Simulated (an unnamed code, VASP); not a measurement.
How long does HSE06 take for Ga3Sb2P?

The system is a crystal of composition Ga3Sb2P. A run at the HSE06 level (6 atoms, 6×6×2 k mesh) took 2.1 min in the unnamed code, on 4 threads of an Arm Neoverse V2.

Cell: 6 atoms, space group P3m1, edges of 4.187, 4.187 and 10.245 Å, angles of 90°, 90° and 120°, 25.92 Å³ per atom. Single points with forces and stress, run with the unnamed code. Settings: a 6×6×2 k mesh; no spin polarisation.

Method  Basis        Gap (eV)  Pressure (GPa)  Largest force (eV/Å)  Wall time  Hardware                    Notes
PBE     PAW, 420 eV  none      2.1             0.122                 3.1 s      4 threads, Arm Neoverse V1
r²SCAN  PAW, 500 eV  none      0.0             0.001                 12 s       2 threads, Arm Neoverse V1
HSE06   PAW, 420 eV  none      0.2             0.039                 2.1 min    4 threads, Arm Neoverse V2  also bands on a path

No ratio to PBE is drawn for r²SCAN or HSE06, since the runs differ in hardware and settings.

Starting cell: 6 atoms, space group P3m1, edges of 4.238, 4.238 and 10.366 Å, angles of 90°, 90° and 120°, 26.87 Å³ per atom. Relaxation of cell and atoms, run with VASP 6.6.1. Settings: plane waves to 550 eV with PAW (Ga_d, P, Sb); a 6×6×2 k mesh; no spin polarisation. r²SCAN result: relaxed volume 25.95 Å³/atom, no gap.

r²SCAN includes a first relaxation with PBE.

The HSE06 run was launched with:
    dft run input.yaml --threads 4 --pin off --max-ram 6451MiB --backend cpu --events-out ev --progress --plain --runs-dir out

Each time is the wall time of a single run on a shared host, where other jobs can slow it. The times of the unnamed code are those of a development build of December 2026. The results hold for the settings shown, and need not be converged.
